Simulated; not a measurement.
What LDA and r²SCAN cost for LaTi16Si30

The system is a supercell of composition LaTi16Si30. A run at the r²SCAN level (47 atoms, 2×2×2 k mesh) needed 35 s, on 8 threads of an Intel Xeon Platinum 8488C (Sapphire Rapids). Every run below took under a minute.

Cell: 47 atoms, edges of 9.568, 9.568 and 9.814 Å, angles of 104.3°, 104.3° and 119.7°, 14.48 Å³ per atom. Single points with forces, run with an electronic-structure code. Settings: a 2×2×2 k mesh; no spin polarisation. Each run used 8 threads of an Intel Xeon Platinum 8488C (Sapphire Rapids).

Method  Basis                         Gap (eV)  Largest force (eV/Å)  Wall time
LDA     PAW (an earlier set), 420 eV  none      0.108                 18 s
PBEsol  PAW (an earlier set), 420 eV  none      0.058                 18 s
r²SCAN  PAW (an earlier set), 500 eV  none      0.110                 35 s

No ratio to LDA is drawn for r²SCAN, since the runs differ in settings.

The r²SCAN run was launched with:
    dft run input.yaml --threads 8 --pin off --max-ram 19783MiB --backend cpu --events-out ev --progress --plain --runs-dir out

Times are wall-clock times, each measured once on a shared host, where other jobs can slow it. The program was a development build of December 2026, and later builds may differ in speed. The results hold for the settings shown, and need not be converged.
